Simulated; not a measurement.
# Timings for Y2Ru: PBEsol and r²SCAN

The system is a crystal of composition Y2Ru. A relaxation of cell and atoms at the r²SCAN level (3 atoms, 8×8×8 k mesh) finished in 2.5 min, on 1 thread of an Arm Neoverse V2. Every run below took under five minutes.

Starting cell: 3 atoms, space group I4/mmm, edges of 5.870 Å, angles of 141.8°, 141.8° and 55.2°, 25.65 Å³ per atom. Relaxation of cell and atoms, run with an electronic-structure code. Settings: plane waves to 500 eV with PAW; an 8×8×8 k mesh; no spin polarisation. r²SCAN took 2.5 min on 1 thread of an Arm Neoverse V2. Result: relaxed volume 25.20 Å³/atom, no gap.

Starting cell: 3 atoms, space group I4/mmm, edges of 5.858 Å, angles of 141.7°, 141.7° and 55.3°, 25.58 Å³ per atom. Relaxation of cell and atoms, computed with an electronic-structure code. Settings: plane waves to 420 eV with PAW; an 8×8×8 k mesh; no spin polarisation. PBEsol took 66 s on 1 thread of an Arm Neoverse V2. Result: relaxed volume 24.29 Å³/atom, no gap.

The r²SCAN run was launched with `dft run input.yaml --threads 1 --pin off --max-ram 2560MiB --backend cpu --events-out ev --progress --plain --runs-dir out`.

Each time is the wall time of a single run on a shared host, where other jobs can slow it. The times of the program are those of a development build of December 2026. Results belong to these settings; their convergence is not shown here.
